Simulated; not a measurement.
# Timings for C2H3ClCuN: PBE, CCSD(T) and more

C2H3ClCuN has 8 atoms, and is taken here as neutral and with spin multiplicity 1. A run at the CCSD(T)/def2-TZVP level (193 basis functions) took 74 s, on 4 threads of an Arm Neoverse V1, building on an earlier run. Every run below took under five minutes.

Neighbour distances: Cu–Cl 2.09 Å, Cu–C 1.79 Å, C–N 1.17 to 1.41 Å, C–H 1.10 Å. Single points, run with an electronic-structure code. Settings: no search from other starts. Hardware for each run: 4 threads of an Arm Neoverse V1.

| Method | Basis | Energy (hartree) | Correlation energy (hartree) | HOMO–LUMO gap (eV) | Dipole (D) | Wall time | Notes |
| --- | --- | --- | --- | --- | --- | --- | --- |
| PBE-D4 | def2-TZVP (193 functions) | −2233.03059 | – | 3.61 | 9.25 | 2.5 s | started from an earlier run; also forces |
| B97M-V | def2-TZVP (193 functions) | −2233.14964 | – | 4.06 | – | 8.5 s | started from an earlier run |
| r²SCAN-D4 | def2-TZVP (193 functions) | −2233.50218 | – | 4.01 | – | 4.5 s | started from an earlier run |
| HF | 6-31G (73 functions) | −2230.02601 | – | 11.83 | – | 0.45 s |  |
| HSE06-D4 | def2-TZVP (193 functions) | −2233.04207 | – | 4.94 | – | 3.2 s | started from an earlier run |
| PBE0-D4 | def2-TZVP (193 functions) | −2233.06016 | – | 5.72 | – | 3.1 s | started from an earlier run |
| ωB97X-V | def2-TZVP (193 functions) | −2233.34021 | – | 10.25 | – | 7.5 s | started from an earlier run |
| PBE-QIDH | def2-TZVP (193 functions) | −2232.66610 | – | – | – | 4.8 s | 17 frozen orbitals; started from an earlier run |
| RPA@PBE | def2-TZVP (193 functions) | −2232.04193 | −1.67050 | – | – | 4.1 s | 17 frozen orbitals; started from an earlier run |
| CCSD(T) | def2-TZVP (193 functions) | −2231.63832 | −1.17017 | – | – | 74 s | 17 frozen orbitals; started from an earlier run |

No ratio to PBE-D4/def2-TZVP is drawn for the higher levels, since the runs differ in settings.

Neighbour distances at the start: Cu–Cl 2.04 Å, Cu–C 1.78 Å, C–N 1.16 to 1.39 Å, C–H 1.09 Å. Geometry optimisations, computed with an electronic-structure code. Settings: def2-SVP (106 functions); no search from other starts.

| Method | Energy (hartree) | HOMO–LUMO gap (eV) | Dipole (D) | Wall time | Hardware |
| --- | --- | --- | --- | --- | --- |
| r²SCAN-D4 | −2232.94980 | 3.84 | 9.31 | 15 s | 4 threads, Arm Neoverse V1 |
| B3LYP-D4 | −2233.13214 | 4.96 | 9.96 | 24 s | 2 threads, Arm Neoverse V1 |

No ratio is drawn from the two times, since the runs differ in hardware.

The CCSD(T)/def2-TZVP run was launched with `dft run in.yaml --threads 4 --pin off --events-out ev --progress --plain --max-ram 3916MiB`.

Each time is the wall time of a single run on a shared host, where other jobs can slow it. The times of the program are those of a development build of December 2026. Results belong to these settings; their convergence is not shown here.
